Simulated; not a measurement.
What r²SCAN and CCSD(T) cost for AgBGeSiH

AgBGeSiH (SMILES [BH]1[Si+]2[Ag-][Ge]12) has 5 atoms, and is taken here as neutral and with spin multiplicity 2. A run at the CCSD(T)/def2-SVP level (100 basis functions) took 23 s, on 2 threads of an AMD EPYC 9R45 (Zen 5).

Neighbour distances include: Ag–Ge 2.67 Å, Ag–Si 2.47 Å, Ge–Si 2.67 Å, B–Ge 2.06 Å. Single points, run with an electronic-structure code. Settings: unrestricted; core potential. Hardware for each run: 2 threads of an AMD EPYC 9R45 (Zen 5).

Method   Basis                       Energy (hartree)  Correlation energy (hartree)  Dipole (D)  Wall time  Notes
PBE0     def2-TZVPD (183 functions)  −2538.48398       –                             3.65        7.2 s      also forces
MP2      def2-TZVPP (191 functions)  −2536.73880       −1.11808                      –           20 s       15 frozen orbitals
CCSD(T)  def2-SVP (100 functions)    −2535.96483       −0.76821                      –           23 s       15 frozen orbitals

No ratio to PBE0/def2-TZVPD is drawn for MP2/def2-TZVPP or CCSD(T)/def2-SVP, since the runs differ in settings. ⟨S²⟩ of the unrestricted determinant reaches 0.99, against 0.75 for a pure spin state. The T1 diagnostic reaches 0.057, so coupled cluster is less dependable here than usual.

Another geometry was used too. Neighbour distances include: Ag–Ge 2.54 Å, Ag–Si 2.44 Å, Ge–Si 2.82 Å, B–Ge 2.01 Å. Single point, computed with an electronic-structure code. Settings: def2-SVP (100 functions); unrestricted; no search from other starts; core potential. r²SCAN-D4 took 2.3 s on 2 threads of an AMD EPYC 9R45 (Zen 5). Result: energy −2538.48162 hartree.

The CCSD(T)/def2-SVP run was launched with:
    dft run input.yaml --threads 2 --pin off --max-ram 4350MiB --events-out events.jsonl --progress --plain --runs-dir runs

Times are wall-clock times, each measured once on a shared host, where other jobs can slow it. The times of the program are those of a development build of December 2026. Unless noted, its times include a search for a lower state from other starts. Results belong to these settings; their convergence is not shown here.
